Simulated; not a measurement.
# The cost of calculations on Si2H6O7

Si2H6O7 has 15 atoms, and is taken here with a charge of −1 and with spin multiplicity 2. A run at the CCSD(T)/def2-SVP level (164 basis functions) took 56 s, on 8 threads of an AMD EPYC 9R45 (Zen 5). Every run below took under a minute.

Neighbour distances: Si–O 1.64 to 1.68 Å, O–H 0.96 to 1.03 Å. Single points, run with an electronic-structure code. Settings: def2-SVP (164 functions); unrestricted. Hardware for each run: 8 threads of an AMD EPYC 9R45 (Zen 5).

| Method | Energy (hartree) | Correlation energy (hartree) | Wall time | Notes |
| --- | --- | --- | --- | --- |
| BLYP | −1108.82266 | – | 1.0 s |  |
| PBE | −1108.08148 | – | 0.92 s |  |
| r²SCAN | −1108.63464 | – | 1.4 s |  |
| HF | −1105.12803 | – | 0.68 s |  |
| B3LYP | −1108.95762 | – | 1.2 s |  |
| PBE0-D4 | −1108.14707 | – | 1.2 s |  |
| ωB97M-V | −1108.75102 | – | 3.9 s |  |
| B2PLYP | −1108.22587 | – | 1.5 s | 17 frozen orbitals |
| MP2 | −1106.63567 | −1.50764 | 0.84 s | 17 frozen orbitals |
| RPA@PBE | −1107.26767 | −2.23925 | 1.5 s | 17 frozen orbitals |
| CCSD(T) | −1106.70192 | −1.57389 | 56 s | 17 frozen orbitals |

No ratio to PBE is drawn for the higher levels, because of different settings or searches for a lower state. MP2 gives 96 % of the correlation energy of CCSD(T).

The CCSD(T) run was launched with `dft run run.yaml --threads 8 --pin off --max-ram 17400MiB --events-out events.jsonl --progress --plain --runs-dir runs`.

Times are wall-clock times, each measured once on a shared host, where other jobs can slow it. The times of the program are those of a development build of December 2026. Unless noted, its times include a search for a lower state from other starts. The results hold for the settings shown, and need not be converged.
